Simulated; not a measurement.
# Timings for ScOs3B4: PBE and r²SCAN

The system is a crystal of composition ScOs3B4. A run at the r²SCAN level (16 atoms, 11×11×4 k mesh) took 2.0 min, on 1 thread of an Intel Xeon 6975P-C (Granite Rapids). Every run below took under five minutes.

Cell: 16 atoms, space group Cmcm, edges of 6.108, 6.108 and 9.870 Å, angles of 90°, 90° and 152°, 10.82 Å³ per atom. Single points with forces, stress, populations and field gradients, computed with an electronic-structure code. Settings: no spin polarisation. Hardware for each run: 1 thread of an Intel Xeon 6975P-C (Granite Rapids).
- PBE (plane waves to 420 eV with PAW; 10×10×3 mesh): 32 s; no gap, pressure −1.0 GPa, largest force 0.084 eV/Å
- r²SCAN (plane waves to 500 eV with PAW; 11×11×4 mesh; also fields on a grid): 2.0 min; no gap, pressure −4.5 GPa, largest force 0.120 eV/Å

No cost ratio is given, since the runs differ in settings.

Starting cell: 16 atoms, space group Cmcm, edges of 6.080, 6.080 and 9.819 Å, angles of 90°, 90° and 151.9°, 10.68 Å³ per atom. Relaxation of cell and atoms, computed with an electronic-structure code. Settings: plane waves to 500 eV with PAW (an earlier set); a 7×7×2 k mesh; no spin polarisation. r²SCAN took 44 s on 6 threads of an Intel Xeon 6975P-C (Granite Rapids). Result: relaxed volume 10.67 Å³/atom, no gap.

The r²SCAN (single point) run was launched with `dft run input.yaml --threads 1 --pin off --max-ram 3072MiB --backend cpu --events-out ev --progress --plain --runs-dir out`.

Each time is the wall time of a single run on a host shared with other jobs, which makes it rough. The times of the program are those of a development build of December 2026. The results hold for the settings shown, and need not be converged.
